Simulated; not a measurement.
# CH5F2GaSi at 11 levels of theory: results, times and hardware

CH5F2GaSi (SMILES F[C](F)([SiH3])[GaH2]) has 10 atoms, and is taken here as neutral and with spin multiplicity 1. A run at the CCSD(T)/def2-TZVPP level (253 basis functions) needed 4.6 min, on 4 threads of an Arm Neoverse V1. Every run below took under five minutes.

Neighbour distances include: Ga–C 2.03 Å, Si–C 1.91 Å, C–F 1.38 to 1.39 Å, Ga–H 1.56 to 1.57 Å. Single points, computed with an electronic-structure code. Each run used 4 threads of an Arm Neoverse V1.

| Method | Basis | Energy (hartree) | Correlation energy (hartree) | HOMO–LUMO gap (eV) | Dipole (D) | Wall time | Notes |
| --- | --- | --- | --- | --- | --- | --- | --- |
| LDA | def2-TZVPP (253 functions) | −2449.36396 | – | 3.02 | – | 1.6 s |  |
| BLYP-D4 | def2-TZVPP (253 functions) | −2455.25682 | – | 3.10 | – | 2.5 s |  |
| B97M-V | def2-TZVPP (253 functions) | −2454.69344 | – | 3.53 | – | 11 s |  |
| r²SCAN-D4 | def2-TZVPP (253 functions) | −2455.06640 | – | 3.64 | 1.60 | 6.0 s | also forces |
| HSE06-D4 | def2-TZVPP (253 functions) | −2454.57960 | – | 4.52 | – | 4.4 s |  |
| PBE0-D4 | def2-TZVPP (253 functions) | −2454.59772 | – | 5.29 | – | 4.0 s |  |
| ωB97X-V | def2-TZVPP (253 functions) | −2454.91000 | – | 9.57 | – | 10 s |  |
| PBE-QIDH | def2-TZVPP (253 functions) | −2454.13647 | – | – | – | 7.0 s | 17 frozen orbitals |
| MP2 | def2-QZVPP (480 functions) | −2453.29316 | −1.33432 | – | – | 31 s | 17 frozen orbitals |
| RPA@PBE | def2-TZVPP (253 functions) | −2453.44537 | −1.63780 | – | – | 6.0 s | 17 frozen orbitals |
| CCSD(T) | def2-TZVPP (253 functions) | −2452.98558 | −1.08667 | – | – | 4.6 min | 17 frozen orbitals |

With matching settings and hardware, PBE-QIDH/def2-TZVPP took about 4.4 times as long as LDA/def2-TZVPP, RPA@PBE/def2-TZVPP about 3.8 times and CCSD(T)/def2-TZVPP about 170 times. No ratio to LDA/def2-TZVPP is drawn for r²SCAN-D4/def2-TZVPP or MP2/def2-QZVPP, since the runs differ in settings.

The CCSD(T)/def2-TZVPP run was launched with `dft run in.yaml --threads 4 --pin off --events-out ev --progress --plain --max-ram 10444MiB`.

Times are wall-clock times, each measured once on a shared host, where other jobs can slow it. The program was a development build of December 2026, and later builds may differ in speed. Unless noted, its times include a search for a lower state from other starts. Results belong to these settings; their convergence is not shown here.
